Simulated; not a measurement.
# C24H8MnN16 at 3 levels of theory: results, times and hardware

C24H8MnN16 has 49 atoms, and is taken here with a charge of −1 and with spin multiplicity 3, which need not be its ground state. A run at the PBE0-D4/def2-TZVP level (1333 basis functions) finished in 33 s, on one NVIDIA H100 GPU and 4 threads of an AMD EPYC 7R13 (Zen 3).

Neighbour distances: Mn–N 1.94 to 1.97 Å, C–N 1.31 to 1.40 Å, C–C 1.41 to 1.47 Å, C–H 1.10 Å. Single points, run with an electronic-structure code. Settings: def2-TZVP (1333 functions); unrestricted; no search from other starts; density fitting. Each one ran with one NVIDIA H100 GPU and 4 threads of an AMD EPYC 7R13 (Zen 3).

| Method | Energy (hartree) | Wall time | Notes |
| --- | --- | --- | --- |
| PBE-D4 | −2945.13102 | 21 s | started from an earlier run |
| r²SCAN-D4 | −2946.38085 | 23 s | started from an earlier run |
| PBE0-D4 | −2945.09735 | 33 s |  |

No ratio to PBE-D4 is drawn for r²SCAN-D4 or PBE0-D4, because of different settings or a start from an earlier run. ⟨S²⟩ of the unrestricted determinant reaches 3.36, against 2.00 for a pure spin state.

The PBE0-D4 run was launched with `dft run in.yaml --threads 4 --pin off --events-out ev --progress --plain --max-ram 46080MiB --backend cuda --devices 0, --max-vram 37GiB`.

Times are wall-clock times, each measured once on a host shared with other jobs, which makes it rough. Other jobs may have used the GPU too. The program was a development build of December 2026, and later builds may differ in speed. The results hold for the settings shown, and need not be converged.
